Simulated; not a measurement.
# SiPH2F3: results and run times by method

SiPH2F3 (SMILES F[PH2+][Si-](F)F) has 7 atoms, and is taken here as neutral and with spin multiplicity 1. A run at the r²SCAN-D4/def2-SVP level (88 basis functions) took 1.8 s, on 1 thread of an Intel Xeon 6975P-C (Granite Rapids). Every run below took under ten seconds.

Neighbour distances: Si–P 2.39 Å, P–F 1.66 Å, Si–F 1.61 Å, P–H 1.39 Å. Single points, run with an electronic-structure code. Each one ran with 1 thread of an Intel Xeon 6975P-C (Granite Rapids).

| Method | Basis | Energy (hartree) | HOMO–LUMO gap (eV) | Wall time | Notes |
| --- | --- | --- | --- | --- | --- |
| r²SCAN-D4 | def2-SVP (88 functions) | −931.03685 | 3.31 | 1.8 s | no search from other starts |
| HF | STO-3G (35 functions) | −917.75792 | – | 0.18 s |  |

No ratio is drawn from the two times, since the runs differ in settings.

The r²SCAN-D4/def2-SVP run was launched with `dft run input.yaml --threads 1 --pin off --max-ram 2610MiB --events-out events.jsonl --progress --plain --runs-dir runs`.

Each time is the wall time of a single run on a host shared with other jobs, which makes it rough. The times of the program are those of a development build of December 2026. Unless noted, its times include a search for a lower state from other starts. The results hold for the settings shown, and need not be converged.
